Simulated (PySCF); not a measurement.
# The cost of calculations on C6H8

C6H8 (SMILES C=C1CCC1=C) has 14 atoms, and is taken here as neutral and with spin multiplicity 3, which need not be its ground state. A run at the B2PLYP/6-31G* level (100 basis functions) finished in 69 s in PySCF, on 1 thread of an Arm Neoverse V2. Every run below took under five minutes.

Neighbour distances: C–C 1.32 to 1.54 Å, C–H 1.08 to 1.09 Å. Single points, run with PySCF 2.14.0. Settings: unrestricted. Each run used 1 thread of an Arm Neoverse V2.
- HF (3-21G, 70 functions): 1.2 s; energy −230.39311 hartree, dipole 0.09 D
- B3LYP (6-31G*, 100 functions): 65 s; energy −233.26279 hartree, dipole 0.08 D
- B2PLYP (6-31G*, 100 functions; 6 frozen orbitals): 69 s; energy −232.96939 hartree

At the same numerical settings on the same kind of machine, B2PLYP/6-31G* took about 1.1 times as long as B3LYP/6-31G*.

The B2PLYP/6-31G* run was launched with `OMP_NUM_THREADS=1 python job.py`.

Each time is the wall time of a single run on a host shared with other jobs, which makes it rough. The results hold for the settings shown, and need not be converged.
